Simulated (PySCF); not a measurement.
# Timings for C4H10O2Si2: PBE and PBE0

C4H10O2Si2 has 18 atoms, and is taken here as neutral and with spin multiplicity 1. An NMR calculation at the PBE0/pcSseg-1 level (200 basis functions) needed 17 s in PySCF, on 1 thread of an AMD EPYC 9R45 (Zen 5). Every run below took under a minute.

Neighbour distances include: Si–O 2.05 Å, Si–C 1.91 Å, C–O 1.26 to 1.33 Å, C–C 1.36 to 1.50 Å. NMR calculations, computed with PySCF 2.14.0 (with in-house routines). Settings: pcSseg-1 (200 functions); density fitting. Hardware for each run: 1 thread of an AMD EPYC 9R45 (Zen 5).
- PBE: 27 s; mean C shielding 43.1 ppm, mean H shielding 27.56 ppm, HOMO–LUMO gap 2.96 eV
- PBE0: 17 s; mean C shielding 43.8 ppm, mean H shielding 27.69 ppm, HOMO–LUMO gap 5.11 eV

With matching settings and hardware, PBE0 took about 0.62 times as long as PBE. A ratio under one can come from fewer iterations or a quieter host.

Each time is the wall time of a single run on a shared host, where other jobs can slow it. Results belong to these settings; their convergence is not shown here.
